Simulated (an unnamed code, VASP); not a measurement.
# The cost of calculations on LuSb

The system is a crystal of composition LuSb. A relaxation of cell and atoms at the B3LYP level (2 atoms, 4×4×4 k mesh) took 39 s in the unnamed code, on 2 threads of an Intel Xeon 6975P-C (Granite Rapids).

Starting cell: 2 atoms, space group Fm-3m, edges of 4.298 Å, angles of 60°, 28.08 Å³ per atom. Relaxations of cell and atoms, run with the unnamed code. Settings: no spin polarisation.

| Method | Basis | k mesh | Relaxed volume (Å³/atom) | Gap (eV) | Wall time | Hardware | Notes |
| --- | --- | --- | --- | --- | --- | --- | --- |
| PBE | PAW, 420 eV | 8×8×8 | 28.29 | none | 3.9 s | 2 threads, Intel Xeon Platinum 8488C (Sapphire Rapids) | also fields on a grid |
| revPBE | PAW, 420 eV | 8×8×8 | 28.94 | none | 4.7 s | 2 threads, Intel Xeon Platinum 8488C (Sapphire Rapids) | also fields on a grid |
| r²SCAN | PAW, 500 eV | 12×12×12 | 28.02 | none | 80 s | 1 thread, Intel Xeon at 2.5 GHz (Skylake/Cascade Lake) |  |
| B3LYP | PAW, 420 eV | 4×4×4 | 29.21 | none | 39 s | 2 threads, Intel Xeon 6975P-C (Granite Rapids) |  |
| HSE06 | PAW, 420 eV | 4×4×4 | 28.19 | none | 26 s | 2 threads, AMD EPYC 9R45 (Zen 5) | also fields on a grid |
| PBE0 | PAW, 420 eV | 4×4×4 | 28.16 | none | 30 s | 2 threads, Intel Xeon 6975P-C (Granite Rapids) |  |

No ratio to PBE is drawn for the higher levels, since the runs differ in hardware and settings.

The cell is the same as at the start above. Single points, run with VASP 6.6.1. Settings: no spin polarisation.

| Method | Basis | k mesh | Gap (eV) | Pressure (GPa) | Notes |
| --- | --- | --- | --- | --- | --- |
| PBE | PAW (Lu, Sb), 520 eV | 5×5×5 | none | 0.7 |  |
| r²SCAN+rVV10 | PAW (Lu, Sb), 660 eV | 6×6×6 | none | −0.5 | also fields on a grid |
| r²SCANh | PAW (Lu, Sb), 580 eV | 4×4×4 | none | 0.0 | also fields on a grid |

The B3LYP run was launched with `dft run input.yaml --threads 2 --pin off --max-ram 5632MiB --backend cpu --events-out ev --progress --plain --runs-dir out`.

Times are wall-clock times, each measured once on a shared host, where other jobs can slow it. The times of the unnamed code are those of a development build of December 2026. Results belong to these settings; their convergence is not shown here.
